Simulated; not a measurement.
How long does r²SCAN take for BSiSbH4?

BSiSbH4 (SMILES B[Si][SbH2]) has 7 atoms, and is taken here as neutral and with spin multiplicity 3, which need not be its ground state. A run at the r²SCAN-D4/def2-SVP level (78 basis functions) finished in 3.6 s, on 1 thread of an Arm Neoverse V2. Every run below took under ten seconds.

Neighbour distances: Si–Sb 2.61 Å, B–Si 1.91 Å, Sb–H 1.71 Å, B–H 1.17 to 1.18 Å. Single points, computed with an electronic-structure code. Settings: unrestricted. Hardware for each run: 1 thread of an Arm Neoverse V2.

Method     Basis                    Energy (hartree)  Wall time  Notes
r²SCAN-D4  def2-SVP (78 functions)  −556.82342        3.6 s      no search from other starts; core potential
HF         STO-3G (45 functions)    −6563.57479       0.58 s

No cost ratio is given, since the runs differ in settings.

The r²SCAN-D4/def2-SVP run was launched with:
    dft run input.yaml --threads 1 --pin off --max-ram 2610MiB --events-out events.jsonl --progress --plain --runs-dir runs

Times are wall-clock times, each measured once on a shared host, where other jobs can slow it. The program was a development build of December 2026, and later builds may differ in speed. Unless noted, its times include a search for a lower state from other starts. The results hold for the settings shown, and need not be converged.
